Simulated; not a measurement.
# How long does r²SCAN take for CH3BSi?

CH3BSi has 6 atoms, and is taken here as neutral and with spin multiplicity 1. A run at the r²SCAN-D4/def2-SVP level (61 basis functions) needed 1.8 s, on 2 threads of an Intel Xeon at 2.5 GHz (Skylake/Cascade Lake).

Neighbour distances: B–Si 1.87 Å, B–C 1.33 Å, C–H 1.06 Å. No bond of normal length joins CHBSi, H and H, which come within 0.79 Å. Single points, computed with an electronic-structure code. Each run used 2 threads of an Intel Xeon at 2.5 GHz (Skylake/Cascade Lake).

| Method | Basis | Energy (hartree) | Wall time | Notes |
| --- | --- | --- | --- | --- |
| r²SCAN-D4 | def2-SVP (61 functions) | −353.82792 | 1.8 s | no search from other starts |
| HF | STO-3G (22 functions) | −348.82261 | 0.79 s |  |

No cost ratio is given, since the runs differ in settings.

The r²SCAN-D4/def2-SVP run was launched with `dft run input.yaml --threads 2 --pin off --max-ram 4350MiB --events-out events.jsonl --progress --plain --runs-dir runs`.

Times are wall-clock times, each measured once on a host shared with other jobs, which makes it rough. The times of the program are those of a development build of December 2026. Unless noted, its times include a search for a lower state from other starts. Results belong to these settings; their convergence is not shown here.
